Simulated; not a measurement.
# What r²SCAN and CCSD(T) cost for C2H10OSeSi2

C2H10OSeSi2 (SMILES C[SiH](C)O[SiH2][SeH]) has 16 atoms, and is taken here as neutral and with spin multiplicity 1. A run at the CCSD(T)/def2-SVP level (160 basis functions) took 36 s, on 4 threads of an Arm Neoverse V2. Every run below took under a minute.

Neighbour distances include: Si–Se 2.31 Å, Si–O 1.65 to 1.68 Å, Si–C 1.87 to 1.88 Å, Se–H 1.48 Å. Single points, computed with an electronic-structure code. Each one ran with 4 threads of an Arm Neoverse V2.

| Method | Basis | Energy (hartree) | Correlation energy (hartree) | Wall time | Notes |
| --- | --- | --- | --- | --- | --- |
| MP2 | def2-TZVPP (365 functions) | −3135.48814 | −1.11345 | 9.9 s | 22 frozen orbitals |
| CCSD(T) | def2-SVP (160 functions) | −3134.67955 | −1.00087 | 36 s | 22 frozen orbitals |

No ratio is drawn from the two times, since the runs differ in settings.

Another geometry was used too. Neighbour distances include: Si–Se 2.29 Å, Si–O 1.61 to 1.64 Å, Si–C 1.90 Å, Se–H 1.43 Å. Single point, run with an electronic-structure code. Settings: def2-SVP (160 functions); no search from other starts. r²SCAN-D4 took 2.0 s on 4 threads of an Arm Neoverse V2. Result: energy −3137.38337 hartree.

The CCSD(T)/def2-SVP run was launched with `dft run input.yaml --threads 4 --pin off --max-ram 7830MiB --events-out events.jsonl --progress --plain --runs-dir runs`.

Times are wall-clock times, each measured once on a shared host, where other jobs can slow it. The program was a development build of December 2026, and later builds may differ in speed. Unless noted, its times include a search for a lower state from other starts. Results belong to these settings; their convergence is not shown here.
